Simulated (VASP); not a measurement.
# How long does r²SCAN take for Nb3Si2?

The system is a crystal of composition Nb3Si2. A relaxation of cell and atoms at the r²SCAN level (5 atoms, 8×8×8 k mesh) finished in 11 min in VASP, with 1 MPI rank on an Intel Xeon.

Starting cell: 5 atoms, space group Pm-3m, edges of 4.628 Å, angles of 90°, 19.82 Å³ per atom. Relaxations of cell and atoms, computed with VASP 6.6.1. Settings: an 8×8×8 k mesh; no spin polarisation. Hardware for each run: 1 MPI rank on an Intel Xeon.
- PBE (plane waves to 500 eV with PAW (Nb_sv, Si)): 2.8 min; relaxed volume 19.73 Å³/atom, no gap
- r²SCAN (plane waves to 550 eV with PAW (Nb_sv, Si)): 11 min; relaxed volume 19.51 Å³/atom, no gap

No cost ratio is given, since the runs differ in settings. The time of r²SCAN includes a first relaxation with PBE, which took 2.3 min.

Each step of the r²SCAN run was launched with `mpirun -np 1 vasp_std > vasp.out`.

Times are wall-clock times, each measured once on a host shared with other jobs, which makes it rough. Results belong to these settings; their convergence is not shown here.
